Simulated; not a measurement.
# How long does CCSD(T) take for C2H9AlN?

C2H9AlN has 13 atoms, and is taken here with a charge of −1 and with spin multiplicity 1. A run at the CCSD(T)/def2-TZVPD level (235 basis functions) took 4.8 min, on 4 threads of an Arm Neoverse V2, building on an earlier run. Every run below took under five minutes.

Neighbour distances: Al–N 1.91 Å, C–N 1.43 Å, Al–H 1.65 to 1.66 Å, C–H 1.11 to 1.13 Å. Single points, run with an electronic-structure code. Settings: no search from other starts. Each one ran with 4 threads of an Arm Neoverse V2.

| Method | Basis | Energy (hartree) | Correlation energy (hartree) | HOMO–LUMO gap (eV) | Wall time | Notes |
| --- | --- | --- | --- | --- | --- | --- |
| PBE-D4 | def2-TZVPD (235 functions) | −378.58220 | – | 2.93 | 2.0 s | started from an earlier run |
| B97M-V | def2-TZVPD (235 functions) | −378.84785 | – | 3.34 | 8.5 s | started from an earlier run |
| r²SCAN-D4 | def2-TZVPD (235 functions) | −378.79078 | – | 3.78 | 3.8 s | started from an earlier run |
| HF | 6-31G (58 functions) | −377.23867 | – | 12.15 | 0.20 s |  |
| B3LYP-D4 | def2-TZVPD (235 functions) | −378.95654 | – | 4.25 | 3.3 s | started from an earlier run |
| r²SCANh-D4 | def2-TZVPD (235 functions) | −378.78303 | – | 4.37 | 4.3 s | started from an earlier run |
| ωB97M-V | def2-TZVPD (235 functions) | −378.79867 | – | 7.52 | 8.5 s | started from an earlier run |
| RPA@PBE | def2-TZVPD (235 functions) | −378.52183 | −1.16266 | – | 5.5 s | 8 frozen orbitals; started from an earlier run |
| CCSD(T) | def2-TZVPD (235 functions) | −378.16072 | −0.75225 | – | 4.8 min | 8 frozen orbitals; started from an earlier run |

No ratio to PBE-D4/def2-TZVPD is drawn for the higher levels, because of a start from an earlier run. The highest filled level lies above zero in at least one run, where the extra charge is then held only by the finite basis.

The CCSD(T)/def2-TZVPD run was launched with `dft run in.yaml --threads 4 --pin off --events-out ev --progress --plain --max-ram 3916MiB`.

Each time is the wall time of a single run on a host shared with other jobs, which makes it rough. The times of the program are those of a development build of December 2026. The results hold for the settings shown, and need not be converged.
